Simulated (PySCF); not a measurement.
# What M06-2X and PBE0 cost for CH4F

CH4F has 6 atoms, and is taken here with a charge of +1 and with spin multiplicity 1. A run at the PBE0-D3(BJ)/def2-TZVP level (86 basis functions) finished in 1.1 s in PySCF, on 1 thread of an Intel Xeon Platinum 8375C (Ice Lake).

Neighbour distances: C–F 1.58 Å, F–H 0.95 Å, C–H 1.09 to 1.10 Å. Single points, computed with PySCF 2.14.0 (with in-house routines). Settings: def2-TZVP (86 functions); density fitting.
- M06-2X: 2.3 s on 1 thread of an Arm Neoverse V1; energy −139.97432 hartree, HOMO–LUMO gap 13.80 eV
- PBE0-D3(BJ): 1.1 s on 1 thread of an Intel Xeon Platinum 8375C (Ice Lake); energy −139.88885 hartree, HOMO–LUMO gap 11.06 eV
- ωB97X-D3(BJ): 0.66 s on 1 thread of an AMD EPYC 9R14 (Zen 4); energy −140.06761 hartree, HOMO–LUMO gap 16.12 eV

No ratio to M06-2X is drawn for PBE0-D3(BJ) or ωB97X-D3(BJ), since the runs differ in hardware and settings.

Each time is the wall time of a single run on a host shared with other jobs, which makes it rough. The results hold for the settings shown, and need not be converged.
